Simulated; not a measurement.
Timings for Cs3OCl: PBE, r²SCAN and more

The system is a crystal of composition Cs3OCl. A run at the r²SCAN level (10 atoms, 6×6×6 k mesh) took 9.2 min, on 1 thread of an Intel Xeon Platinum 8259CL (Cascade Lake). Every run below took under ten minutes.

Cell: 10 atoms, space group I4/mcm, edges of 8.216 Å, angles of 122.2°, 122.2° and 86.2°, 37.82 Å³ per atom. Single points with forces, stress, bands on a path, DOS, Bader charges, populations and fields on a grid, computed with an electronic-structure code. Settings: a 6×6×6 k mesh; no spin polarisation. Each one ran with 1 thread of an Intel Xeon Platinum 8259CL (Cascade Lake).

Method  Basis        Gap (eV)  Pressure (GPa)  Largest force (eV/Å)  Wall time
LDA     PAW, 420 eV  0.53      −2.5            0.010                 5.8 min
PBE     PAW, 420 eV  0.78      0.0             0.001                 6.4 min
r²SCAN  PAW, 500 eV  1.13      −0.8            0.016                 9.2 min

No ratio to PBE is drawn for r²SCAN, since the runs differ in settings.

The r²SCAN run was launched with:
    dft run input.yaml --threads 1 --pin off --max-ram 2560MiB --backend cpu --events-out ev --progress --plain --runs-dir out

Times are wall-clock times, each measured once on a shared host, where other jobs can slow it. The times of the program are those of a development build of December 2026. Gaps are read on the k mesh, which can miss the band edges. The results hold for the settings shown, and need not be converged.
